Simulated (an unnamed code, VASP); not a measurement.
# The cost of calculations on RhS

The system is a crystal of composition RhS. A run at the HSE06 level (4 atoms, 3×3×2 k mesh) finished in 7.0 min in VASP, with 1 MPI rank on an Intel Xeon Platinum 8488C (Sapphire Rapids).

Starting cell: 4 atoms, space group P6_3mc, edges of 3.420, 3.420 and 7.049 Å, angles of 90°, 90° and 120°, 17.85 Å³ per atom. Relaxation of cell and atoms, run with the unnamed code. Further output: fields on a grid. Settings: plane waves to 420 eV with PAW; an 18×18×8 k mesh; no spin polarisation; PBE. Result: relaxed volume 17.82 Å³/atom, no gap.

Another cell: 4 atoms, space group P6_3mc, edges of 3.821, 3.821 and 6.252 Å, angles of 90°, 90° and 60°, 19.76 Å³ per atom. Single point with forces and stress, computed with VASP 6.6.1. Settings: plane waves to 400 eV with PAW (Rh_pv, S); a 3×3×2 k mesh; no spin polarisation. HSE06 took 7.0 min with 1 MPI rank on an Intel Xeon Platinum 8488C (Sapphire Rapids). Result: no gap, pressure −11.1 GPa, largest force 0.018 eV/Å.

The time of HSE06 includes a first step with PBE, which took 8.8 s.

Each step of the HSE06 run was launched with `mpirun -np 1 vasp_std > vasp.out`.

Each time is the wall time of a single run on a shared host, where other jobs can slow it. The unnamed code was a development build of December 2026. The 3×3×2 mesh is coarse, and a denser one would cost more. The results hold for the settings shown, and need not be converged.
